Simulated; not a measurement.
# The cost of calculations on CHF3NP

CHF3NP (SMILES FC(F)F.N#P) has 7 atoms, and is taken here as neutral and with spin multiplicity 1. A run at the B3LYP-D3(BJ)-ATM/def2-TZVPD level (246 basis functions) took 19 s, on 1 thread of an Intel Xeon at 2.5 GHz (Skylake/Cascade Lake). Every run below took under a minute.

Neighbour distances: P–N 1.46 Å, C–F 1.32 to 1.33 Å, C–H 1.10 Å. No bond of normal length joins CHF3 and PN, which come within 2.97 Å. Single points, run with an electronic-structure code. Settings: def2-TZVPD (246 functions). Each run used 1 thread of an Intel Xeon at 2.5 GHz (Skylake/Cascade Lake).
- PBE-D4: 13 s; energy −733.95322 hartree
- B3LYP-D3(BJ)-ATM: 19 s; energy −734.51586 hartree
- r²SCAN50-D3(BJ)-ATM: 25 s; energy −734.16513 hartree

On like hardware and at like settings, B3LYP-D3(BJ)-ATM took about 1.4 times as long as PBE-D4.

The B3LYP-D3(BJ)-ATM run was launched with `dft run job.yaml --threads 1 --pin off --max-ram 2610MiB --events-out events.jsonl --progress --plain --runs-dir runs`.

Each time is the wall time of a single run on a host shared with other jobs, which makes it rough. The program was a development build of December 2026, and later builds may differ in speed. Unless noted, its times include a search for a lower state from other starts. Results belong to these settings; their convergence is not shown here.
